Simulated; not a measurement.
# BeB12N12: results and run times by method

The system is a supercell of composition BeB12N12 with a charge of +1 per cell. A run at the HSE06 level (25 atoms, 1×1×1 shifted k mesh) finished in 10 s, on one NVIDIA H100 GPU and 4 threads of an AMD EPYC 7R13 (Zen 3). Every run below took under a minute.

Cell: 25 atoms, edges of 5.099, 5.099 and 7.649 Å, angles of 60°, 5.63 Å³ per atom. Single points with forces, populations and analysis of states, computed with an electronic-structure code. Settings: a 1×1×1 shifted k mesh; spin-polarised; symmetry off.

| Method | Basis | Gap (eV) | Largest force (eV/Å) | Net moment (μB) | Wall time | Hardware |
| --- | --- | --- | --- | --- | --- | --- |
| r²SCAN | PAW, 500 eV | 1.49 | 0.246 | 1.00 | 10 s | 4 threads, AMD EPYC 7R13 (Zen 3) |
| HSE06 | PAW, 420 eV | 2.06 | 0.212 | 1.00 | 10 s | 1 × NVIDIA H100 + 4 threads, AMD EPYC 7R13 (Zen 3) |

No cost ratio is given, since the runs differ in hardware and settings. At one k point in this cell, the results of HSE06 may be off.

The HSE06 run was launched with `dft run in.yaml --threads 4 --pin off --max-ram 61750MiB --runs-dir r --events-out ev --progress --plain --backend cuda --devices 0, --max-vram 37GiB`.

Times are wall-clock times, each measured once on a host shared with other jobs, which makes it rough. Other jobs may have used the GPU too. The program was a development build of December 2026, and later builds may differ in speed. With spin, its times can include a search for a lower state. Gaps lie between the cell's highest filled and lowest empty level on the k mesh. The 1×1×1 mesh is coarse, and a denser one would cost more. The results hold for the settings shown, and need not be converged.
